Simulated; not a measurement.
# The cost of calculations on Zn36O36F

The system is a supercell of composition Zn36O36F. A run at the r²SCAN level (73 atoms, 1×1×1 k mesh) took 83 s, on 8 threads of an Intel Xeon at 2.5 GHz (Skylake/Cascade Lake). Every run below took under five minutes.

Cell: 73 atoms, edges of 9.840, 9.840 and 10.588 Å, angles of 90°, 90° and 120°, 12.16 Å³ per atom. Single points with forces, computed with an electronic-structure code. Settings: spin-polarised; total moment held.

| Method | Basis | k mesh | Gap (eV) | Largest force (eV/Å) | Net moment (μB) | Wall time | Hardware |
| --- | --- | --- | --- | --- | --- | --- | --- |
| PBE | PAW (an earlier set), 420 eV | 1×1×1 shifted | 0.06 | 0.060 | 1.00 | 2.7 s | 1 × NVIDIA H100 + 4 threads, AMD EPYC 7R13 (Zen 3) |
| r²SCAN | PAW (an earlier set), 500 eV | 1×1×1 | none | 0.154 | 1.00 | 83 s | 8 threads, Intel Xeon at 2.5 GHz (Skylake/Cascade Lake) |
| r²SCAN | PAW (an earlier set), 500 eV | 1×1×1 | none | 0.154 | 1.00 | 3.6 s | 1 × NVIDIA H100 + 4 threads, AMD EPYC 7R13 (Zen 3) |

No ratio to PBE is drawn for r²SCAN (CPU) or r²SCAN (GPU), since the runs differ in hardware or settings.

The r²SCAN (CPU) run was launched with `dft run input.yaml --threads 8 --pin off --max-ram 19783MiB --backend cpu --events-out ev --progress --plain --runs-dir out`.

Times are wall-clock times, each measured once on a shared host, where other jobs can slow it. Other jobs may have used the GPU too. The program was a development build of December 2026, and later builds may differ in speed. With spin, its times can include a search for a lower state. Gaps lie between the cell's highest filled and lowest empty level on the k mesh. The 1×1×1 mesh is coarse, and a denser one would cost more. Results belong to these settings; their convergence is not shown here.
